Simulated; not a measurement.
# How long does CCSD(T) take for SiH4Se2?

SiH4Se2 (SMILES [SiH3][Se][SeH]) has 7 atoms, and is taken here as neutral and with spin multiplicity 1. A run at the CCSD(T)/def2-SVP level (102 basis functions) took 8.4 s, on 2 threads of an Arm Neoverse V1.

Neighbour distances: Se–Se 2.35 Å, Si–Se 2.29 Å, Se–H 1.48 Å, Si–H 1.49 Å. Single points, run with an electronic-structure code. Each one ran with 2 threads of an Arm Neoverse V1.

| Method | Basis | Energy (hartree) | Correlation energy (hartree) | Wall time | Notes |
| --- | --- | --- | --- | --- | --- |
| MP2 | def2-TZVPP (194 functions) | −5091.66582 | −0.67268 | 4.8 s | 23 frozen orbitals |
| CCSD(T) | def2-SVP (102 functions) | −5090.90992 | −0.61929 | 8.4 s | 23 frozen orbitals |

No ratio is drawn from the two times, since the runs differ in settings.

Another geometry was used too. Neighbour distances: Se–Se 2.31 Å, Si–Se 2.31 Å, Se–H 1.46 Å, Si–H 1.46 Å. Single point, run with an electronic-structure code. Settings: def2-SVP (102 functions); no search from other starts. r²SCAN-D4 took 1.9 s on 2 threads of an Arm Neoverse V1. Result: energy −5094.31182 hartree, HOMO–LUMO gap 3.76 eV.

The CCSD(T)/def2-SVP run was launched with `dft run input.yaml --threads 2 --pin off --max-ram 5220MiB --events-out events.jsonl --progress --plain --runs-dir runs`.

Times are wall-clock times, each measured once on a host shared with other jobs, which makes it rough. The times of the program are those of a development build of December 2026. Unless noted, its times include a search for a lower state from other starts. The results hold for the settings shown, and need not be converged.
